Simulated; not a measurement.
# Timings for C10H24HfO6: PBE, PBE0 and more

C10H24HfO6 has 41 atoms, and is taken here as neutral and with spin multiplicity 3, which need not be its ground state. A run at the PBE0-D4/def2-TZVP level (680 basis functions) took 18 s, on one NVIDIA H100 GPU and 2 threads of an AMD EPYC 7R13 (Zen 3). Every run below took under a minute.

Neighbour distances include: Hf–O 1.94 to 2.46 Å, Hf–C 3.04 to 3.06 Å, C–O 1.39 to 1.44 Å, C–C 1.53 Å. Single points, run with an electronic-structure code. Settings: def2-TZVP (680 functions); unrestricted; no search from other starts; density fitting; core potential. Hardware for each run: one NVIDIA H100 GPU and 2 threads of an AMD EPYC 7R13 (Zen 3).

| Method | Energy (hartree) | Wall time | Notes |
| --- | --- | --- | --- |
| PBE-D4 | −894.26395 | 11 s | started from an earlier run |
| r²SCAN-D4 | −894.79396 | 19 s | started from an earlier run |
| PBE0-D4 | −894.24788 | 18 s |  |

No ratio to PBE-D4 is drawn for r²SCAN-D4 or PBE0-D4, because of different settings or a start from an earlier run.

The PBE0-D4 run was launched with `dft run in.yaml --threads 2 --pin off --events-out ev --progress --plain --max-ram 20480MiB --backend cuda --devices 0, --max-vram 18GiB`.

Times are wall-clock times, each measured once on a host shared with other jobs, which makes it rough. Other jobs may have used the GPU too. The program was a development build of December 2026, and later builds may differ in speed. Results belong to these settings; their convergence is not shown here.
